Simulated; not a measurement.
# HfMn3B2 at 2 levels of theory: results, times and hardware

The system is a crystal of composition HfMn3B2. A relaxation of cell and atoms at the r²SCAN level (6 atoms, 12×12×12 k mesh) finished in 11 min, on 1 thread of an Arm Neoverse V2.

Starting cell: 6 atoms, space group P6/mmm, edges of 4.955, 4.955 and 3.142 Å, angles of 90°, 90° and 120°, 11.13 Å³ per atom. Relaxation of cell and atoms, run with an electronic-structure code. Further output: populations. Settings: plane waves to 500 eV with PAW; a 12×12×12 k mesh; spin-polarised. r²SCAN took 11 min on 1 thread of an Arm Neoverse V2. Result: relaxed volume 11.19 Å³/atom, no gap, net moment 5.75 μB.

Starting cell: 6 atoms, space group P6/mmm, edges of 4.839, 4.839 and 3.123 Å, angles of 90°, 90° and 120°, 10.55 Å³ per atom. Relaxation of cell and atoms, computed with an electronic-structure code. Further output: populations. Settings: plane waves to 420 eV with PAW; a 12×12×12 k mesh; spin-polarised. PBEsol took 9.6 min on 1 thread of an Arm Neoverse V1. Result: relaxed volume 10.53 Å³/atom, no gap, net moment 2.65 μB.

The r²SCAN run was launched with `dft run input.yaml --threads 1 --pin off --max-ram 2560MiB --backend cpu --events-out ev --progress --plain --runs-dir out`.

Times are wall-clock times, each measured once on a shared host, where other jobs can slow it. The times of the program are those of a development build of December 2026. With spin, its times can include a search for a lower state. Some runs may not have reached the lowest state. Results belong to these settings; their convergence is not shown here.
